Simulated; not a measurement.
# Ir at 5 levels of theory: results, times and hardware

The system is a periodic cell of composition Ir. A run at the HSE06 level (1 atom, 1×1×1 k mesh) needed 35 s, on 4 threads of an Arm Neoverse V1.

Cell: 1 atom, edges of 14.000, 14.400 and 14.800 Å, angles of 90°. Single points, computed with an electronic-structure code. Settings: a 1×1×1 k mesh; spin-polarised; symmetry off.
- LDA (plane waves to 420 eV with PAW (another set)): 34 s on 4 threads of an Arm Neoverse V1; gap 0.01 eV, net moment 3.00 μB
- RPBE (plane waves to 420 eV with PAW (another set)): 57 s on 4 threads of an Arm Neoverse V1; gap 0.23 eV, net moment 3.00 μB
- r²SCAN (plane waves to 500 eV with PAW (another set); also fields on a grid): 20 min on 4 threads of an Arm Neoverse V2; gap 0.93 eV, net moment 3.00 μB
- HSE06 (plane waves to 420 eV with PAW (another set); also fields on a grid): 35 s on 4 threads of an Arm Neoverse V1; gap 1.74 eV, net moment 3.00 μB
- PBE0 (plane waves to 420 eV with PAW (another set)): 38 s on 4 threads of an Arm Neoverse V1; gap 2.53 eV, net moment 3.00 μB

No ratio to LDA is drawn for r²SCAN, HSE06 or PBE0, because of different hardware or settings or searches for a lower state. From LDA to HSE06 the gap goes from 0.01 to 1.74 eV.

The HSE06 run was launched with `dft run input.yaml --threads 4 --pin off --max-ram 10240MiB --backend cpu --events-out ev --progress --plain --runs-dir out`.

Each time is the wall time of a single run on a host shared with other jobs, which makes it rough. The program was a development build of December 2026, and later builds may differ in speed. With spin, its times can include a search for a lower state. Gaps lie between the cell's highest filled and lowest empty level on the k mesh. The results hold for the settings shown, and need not be converged.
